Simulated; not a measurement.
# How long does CCSD(T) take for CHAlCuP?

CHAlCuP has 5 atoms, and is taken here as neutral and with spin multiplicity 1. A run at the CCSD(T)/def2-TZVP level (156 basis functions) needed 56 s, on 2 threads of an Arm Neoverse V1.

Neighbour distances include: Cu–P 2.24 Å, Cu–Al 2.34 Å, Al–P 2.79 Å, C–P 1.68 Å. Single points, computed with an electronic-structure code. Each run used 2 threads of an Arm Neoverse V1.

| Method | Basis | Energy (hartree) | Correlation energy (hartree) | HOMO–LUMO gap (eV) | Dipole (D) | Wall time | Notes |
| --- | --- | --- | --- | --- | --- | --- | --- |
| PBE0 | def2-TZVPD (180 functions) | −2262.49038 | – | 3.81 | 1.37 | 7.2 s | also forces |
| CCSD(T) | def2-TZVP (156 functions) | −2261.04757 | −1.03122 | – | – | 56 s | 16 frozen orbitals |

No cost ratio is given, since the runs differ in settings.

The CCSD(T)/def2-TZVP run was launched with `dft run input.yaml --threads 2 --pin off --max-ram 4350MiB --events-out events.jsonl --progress --plain --runs-dir runs`.

Each time is the wall time of a single run on a shared host, where other jobs can slow it. The times of the program are those of a development build of December 2026. Unless noted, its times include a search for a lower state from other starts. The results hold for the settings shown, and need not be converged.
